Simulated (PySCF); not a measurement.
The cost of calculations on C4H4ClF

C4H4ClF (SMILES C=C1C(F)C1Cl) has 10 atoms, and is taken here as neutral and with spin multiplicity 1. An NMR calculation at the PBE0/pcSseg-1 level (129 basis functions) took 8.1 s in PySCF, on 1 thread of an Arm Neoverse V1. Every run below took under a minute.

Neighbour distances: C–Cl 1.76 Å, C–F 1.36 Å, C–C 1.31 to 1.52 Å, C–H 1.08 to 1.09 Å. NMR calculations, run with PySCF 2.14.0 (with in-house routines). Settings: density fitting. Hardware for each run: 1 thread of an Arm Neoverse V1.

Method  Basis                         Mean C shielding (ppm)  Mean H shielding (ppm)  HOMO–LUMO gap (eV)  Wall time  Notes
BLYP    aug-pcSseg-1 (199 functions)  81.0                    26.05                   4.43                17 s       continuum solvent, water; also field gradients and a triplet excitation
PBE0    pcSseg-1 (129 functions)      93.4                    26.35                   6.64                8.1 s

No ratio is drawn from the two times, since the runs differ in settings.

Times are wall-clock times, each measured once on a shared host, where other jobs can slow it. The results hold for the settings shown, and need not be converged.
